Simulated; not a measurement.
# Timings for Cd3H12Te3: PBE, PBE0 and more

Cd3H12Te3 has 18 atoms, and is taken here with a charge of −1 and with spin multiplicity 2. A run at the PBE0-D4/def2-SVP level (231 basis functions) finished in 24 s, on 4 threads of an Arm Neoverse V2.

Neighbour distances: Cd–Te 3.46 Å, Te–H 1.66 Å, Cd–H 1.68 Å. Single points, computed with an electronic-structure code. Settings: no search from other starts; core potential. Each run used 4 threads of an Arm Neoverse V2.

| Method | Basis | Energy (hartree) | Wall time | Notes |
| --- | --- | --- | --- | --- |
| PBE-D4 | def2-SVP (231 functions) | −1314.28674 | 11 s | unrestricted; started from an earlier run |
| r²SCAN | def2-SVPD (303 functions) | −1314.80344 | 64 s | restricted open-shell; also forces |
| LC-ωPBE | def2-SVP (231 functions) | −1314.45053 | 41 s | unrestricted; started from an earlier run |
| PBE0-D4 | def2-SVP (231 functions) | −1314.31616 | 24 s | unrestricted |

No ratio to PBE-D4/def2-SVP is drawn for r²SCAN/def2-SVPD, LC-ωPBE/def2-SVP or PBE0-D4/def2-SVP, because of different settings or a start from an earlier run. The highest filled level lies above zero in at least one run, where the extra charge is then held only by the finite basis.

The PBE0-D4/def2-SVP run was launched with `dft run in.yaml --threads 4 --pin off --events-out ev --progress --plain --max-ram 4787MiB`.

Times are wall-clock times, each measured once on a host shared with other jobs, which makes it rough. The program was a development build of December 2026, and later builds may differ in speed. Results belong to these settings; their convergence is not shown here.
